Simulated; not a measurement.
# The cost of calculations on C5CrN6O

C5CrN6O has 13 atoms, and is taken here with a charge of −3 and with spin multiplicity 2. A run at the MP2/def2-SVPD level (277 basis functions) finished in 22 s, on 6 threads of an Intel Xeon at 2.7 GHz, building on an earlier run. Every run below took under a minute.

Neighbour distances: Cr–N 1.67 Å, Cr–C 2.08 to 2.13 Å, N–O 1.21 Å, C–N 1.19 Å. Single points, computed with an electronic-structure code. Settings: unrestricted; no search from other starts. Hardware for each run: 6 threads of an Intel Xeon at 2.7 GHz.

| Method | Basis | Energy (hartree) | Correlation energy (hartree) | Wall time | Notes |
| --- | --- | --- | --- | --- | --- |
| PBE-D4 | def2-SVPD (277 functions) | −1637.22789 | – | 8.5 s | started from an earlier run |
| r²SCAN-D4 | def2-SVP (199 functions) | −1637.65909 | – | 9.5 s | started from an earlier run; also forces |
| HF | 6-31G (135 functions) | −1633.63726 | – | 5.5 s |  |
| B3LYP-D4 | 6-31G (135 functions) | −1638.34330 | – | 6.5 s |  |
| PBE0-D4 | def2-SVPD (277 functions) | −1637.15349 | – | 18 s | started from an earlier run |
| MP2 | def2-SVPD (277 functions) | −1635.56718 | −2.15196 | 22 s | 17 frozen orbitals; started from an earlier run |

At the same numerical settings on the same kind of machine, B3LYP-D4/6-31G took about 1.2 times as long as HF/6-31G. No ratio to HF/6-31G is drawn for PBE0-D4/def2-SVPD or MP2/def2-SVPD, since the runs differ in settings. The highest filled level lies above zero in at least one run, where the extra charge is then held only by the finite basis. ⟨S²⟩ of the unrestricted determinant reaches 2.68, against 0.75 for a pure spin state.

The MP2/def2-SVPD run was launched with `dft run in.yaml --threads 6 --pin off --events-out ev --progress --plain --max-ram 7833MiB`.

Times are wall-clock times, each measured once on a host shared with other jobs, which makes it rough. The program was a development build of December 2026, and later builds may differ in speed. The results hold for the settings shown, and need not be converged.
